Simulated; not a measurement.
# C3H5KZn at 2 levels of theory: results, times and hardware

C3H5KZn has 10 atoms, and is taken here as neutral and with spin multiplicity 3, which need not be its ground state. A run at the PBE0/def2-TZVPD level (243 basis functions) finished in 85 s, on 2 threads of an Arm Neoverse V1. Every run below took under five minutes.

Neighbour distances include: K–Zn 3.18 Å, Zn–C 2.20 Å, K–C 3.05 Å, C–C 1.38 to 1.42 Å. Single point, computed with an electronic-structure code. Settings: def2-TZVPD (243 functions); unrestricted. PBE0 took 85 s on 2 threads of an Arm Neoverse V1. Result: energy −2496.02828 hartree.

Another geometry was used too. Neighbour distances include: K–Zn 2.88 Å, Zn–C 2.25 Å, K–C 3.11 Å, C–C 1.37 to 1.41 Å. Single point, run with an electronic-structure code. Settings: def2-SVP (122 functions); unrestricted; no search from other starts. r²SCAN-D4 took 14 s on 2 threads of an Arm Neoverse V1. Result: energy −2495.99133 hartree.

The PBE0/def2-TZVPD run was launched with `dft run input.yaml --threads 2 --pin off --max-ram 4350MiB --events-out events.jsonl --progress --plain --runs-dir runs`.

Times are wall-clock times, each measured once on a host shared with other jobs, which makes it rough. The program was a development build of December 2026, and later builds may differ in speed. Unless noted, its times include a search for a lower state from other starts. Results belong to these settings; their convergence is not shown here.
